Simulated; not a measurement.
GeSiH5 at 11 levels of theory: results, times and hardware

GeSiH5 has 7 atoms, and is taken here as neutral and with spin multiplicity 2. A run at the CCSDT(Q)/cc-pVDZ level (70 basis functions) took 6.5 s, on one NVIDIA H100 GPU and 2 threads of an AMD EPYC 7R13 (Zen 3). Every run below took under a minute.

Neighbour distances: Ge–H 1.53 to 1.88 Å, Si–H 1.53 Å. No bond of normal length joins GeH4 and SiH, which come within 1.90 Å. The geometry need not be a minimum. Single points, run with an electronic-structure code. Settings: cc-pVDZ (70 functions).

Method          Energy (hartree)  Correlation energy (hartree)  Wall time  Hardware                                            Notes
PBE             −2368.85063       –                             8.0 s      1 thread, AMD EPYC 7R13 (Zen 3)                     unrestricted
r²SCAN          −2369.28264       –                             19 s       1 thread, AMD EPYC 7R13 (Zen 3)                     unrestricted
HF              −2367.04541       –                             4.0 s      1 thread, AMD EPYC 7R13 (Zen 3)                     unrestricted
B3LYP           −2369.40135       –                             9.0 s      1 thread, AMD EPYC 7R13 (Zen 3)                     unrestricted
PBE0            −2368.93614       –                             8.0 s      1 thread, AMD EPYC 7R13 (Zen 3)                     unrestricted
ωB97M-V         −2369.15965       –                             28 s       1 thread, AMD EPYC 7R13 (Zen 3)                     unrestricted
B2PLYP          −2368.76689       –                             8.0 s      1 thread, AMD EPYC 7R13 (Zen 3)                     19 frozen orbitals; unrestricted
RPA@PBE         −2367.42616       −0.41689                      11 s       1 thread, AMD EPYC 7R13 (Zen 3)                     19 frozen orbitals; unrestricted
SC-NEVPT2(3,3)  −2367.23330       –                             8.0 s      1 thread, AMD EPYC 7R13 (Zen 3)                     frozen core; restricted open-shell
CCSD(T)         −2367.29199       −0.24658                      18 s       1 thread, AMD EPYC 7R13 (Zen 3)                     19 frozen orbitals; unrestricted
CCSDT(Q)        −2367.29374       −0.24833                      6.5 s      1 × NVIDIA H100 + 2 threads, AMD EPYC 7R13 (Zen 3)  19 frozen orbitals; unrestricted

No ratio to PBE is drawn for the higher levels, because of different hardware or settings or searches for a lower state. CCSDT(Q) lies 1.75 millihartree below CCSD(T).

The CCSDT(Q) run was launched with:
    dft run in.yaml --threads 2 --pin off --events-out ev --progress --plain --max-ram 16896MiB --backend cuda --devices 0, --max-vram 18GiB

Times are wall-clock times, each measured once on a shared host, where other jobs can slow it. Other jobs may have used the GPU too. The program was a development build of December 2026, and later builds may differ in speed. Unless noted, its times include a search for a lower state from other starts. The results hold for the settings shown, and need not be converged.
